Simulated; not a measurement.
# Timings for C4H5F3OSi: r²SCAN, CCSD(T) and more

C4H5F3OSi (SMILES C=CC=CO[Si](F)(F)F) has 14 atoms, and is taken here as neutral and with spin multiplicity 1. A run at the CCSD(T)/def2-SVP level (155 basis functions) finished in 74 s, on 4 threads of an Arm Neoverse V1. Every run below took under five minutes.

Neighbour distances include: Si–F 1.59 to 1.60 Å, Si–O 1.62 Å, C–O 1.37 Å, C–C 1.34 to 1.45 Å. Single points, computed with an electronic-structure code. Each one ran with 4 threads of an Arm Neoverse V1.
- MP2 (def2-TZVPP, 360 functions; 13 frozen orbitals): 15 s; energy −818.68700 hartree, correlation energy −1.72116 hartree
- CCSD(T) (def2-SVP, 155 functions; 13 frozen orbitals): 74 s; energy −817.61658 hartree, correlation energy −1.42780 hartree

No cost ratio is given, since the runs differ in settings.

Another geometry was used too. Neighbour distances include: Si–F 1.57 to 1.58 Å, Si–O 1.58 Å, C–O 1.37 Å, C–C 1.33 to 1.44 Å. Single point, computed with an electronic-structure code. Settings: def2-SVP (155 functions); no search from other starts. r²SCAN-D4 took 2.1 s on 4 threads of an Arm Neoverse V1. Result: energy −819.08864 hartree.

The CCSD(T)/def2-SVP run was launched with `dft run input.yaml --threads 4 --pin off --max-ram 7830MiB --events-out events.jsonl --progress --plain --runs-dir runs`.

Each time is the wall time of a single run on a shared host, where other jobs can slow it. The times of the program are those of a development build of December 2026. Unless noted, its times include a search for a lower state from other starts. The results hold for the settings shown, and need not be converged.
